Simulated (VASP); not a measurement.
How long does r²SCAN take for KScS3?

The system is a crystal of composition KScS3. A run at the r²SCAN level (5 atoms, 7×7×7 k mesh) needed 2.9 min in VASP, with 1 MPI rank on an Intel Xeon Platinum 8559C (Emerald Rapids).

Cell: 5 atoms, space group Pm-3m, edges of 5.008 Å, angles of 90°, 25.13 Å³ per atom. Single point, computed with VASP 6.6.1. Settings: plane waves to 550 eV with PAW (K_sv, S, Sc_sv); a 7×7×7 k mesh; no spin polarisation. r²SCAN took 2.9 min with 1 MPI rank on an Intel Xeon Platinum 8559C (Emerald Rapids). Result: no gap, pressure 0.1 GPa.

The time of r²SCAN includes a first step with PBE, which took 50 s.

Another cell: 5 atoms, space group Pm-3m, edges of 4.944 Å, angles of 90°, 24.16 Å³ per atom. Single point, computed with VASP 6.6.1. Settings: plane waves to 500 eV with PAW (K_sv, S, Sc_sv); a 5×5×5 k mesh; no spin polarisation. PBEsol took 22 s with 1 MPI rank on an AMD EPYC 7R13 (Zen 3). Result: no gap, pressure 0.1 GPa.

Starting cell: 5 atoms, space group Pm-3m, edges of 4.681 Å, angles of 90°, 20.52 Å³ per atom. Relaxation of cell and atoms, computed with VASP 6.6.1. Settings: plane waves to 550 eV with PAW (K_sv, S, Sc_sv); a 7×7×7 k mesh; no spin polarisation. r²SCAN took 6.9 min with 1 MPI rank on an Intel Xeon Platinum 8559C (Emerald Rapids). Result: relaxed volume 25.13 Å³/atom, no gap.

The time of r²SCAN includes a first relaxation with PBE, which took 1.9 min.

Each step of the r²SCAN (single point) run was launched with:
    mpirun -np 1 vasp_std > vasp.out

Each time is the wall time of a single run on a host shared with other jobs, which makes it rough. The results hold for the settings shown, and need not be converged.
